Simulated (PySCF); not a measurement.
# Timings for Si2N2H8S: PBE, MP2 and more

Si2N2H8S (SMILES N[SiH](N)S[SiH3]) has 13 atoms, and is taken here as neutral and with spin multiplicity 1. A run at the MP2/cc-pVDZ level (122 basis functions) finished in 23 s in PySCF, on 1 thread of an AMD EPYC 9R45 (Zen 5). Every run below took under a minute.

Neighbour distances: Si–S 2.12 to 2.18 Å, Si–N 1.71 to 1.72 Å, Si–H 1.45 to 1.46 Å, N–H 1.01 Å. Single points, run with PySCF 2.14.0. Each run used 1 thread of an AMD EPYC 9R45 (Zen 5).

| Method | Basis | Energy (hartree) | Correlation energy (hartree) | HOMO–LUMO gap (eV) | Dipole (D) | Wall time | Notes |
| --- | --- | --- | --- | --- | --- | --- | --- |
| PBE | 6-311G** (162 functions) | −1091.03851 | – | 5.19 | 1.58 | 38 s | also forces |
| HF | def2-SVP (122 functions) | −1088.67313 | – | 13.82 | 1.39 | 9.0 s | also forces |
| B3LYP | 6-31G** (122 functions) | −1091.60239 | – | 6.85 | 1.63 | 32 s | also forces |
| PBE0 | def2-SVP (122 functions) | −1090.69147 | – | 7.61 | 1.46 | 24 s | also forces |
| B2PLYP | def2-SVP (122 functions) | −1090.68400 | – | – | – | 14 s | 17 frozen orbitals |
| MP2 | cc-pVDZ (122 functions) | −1089.73957 | −0.67506 | – | – | 23 s | 17 frozen orbitals; also forces |
| CCSD(T) | STO-3G (45 functions) | −1076.83570 | −0.24062 | – | – | 0.78 s | 17 frozen orbitals |

At the same numerical settings on the same kind of machine, PBE0/def2-SVP took about 2.6 times as long as HF/def2-SVP. No ratio to HF/def2-SVP is drawn for the other higher levels, since the runs differ in settings.

The MP2/cc-pVDZ run was launched with `OMP_NUM_THREADS=1 python run.py`.

Times are wall-clock times, each measured once on a host shared with other jobs, which makes it rough. The results hold for the settings shown, and need not be converged.
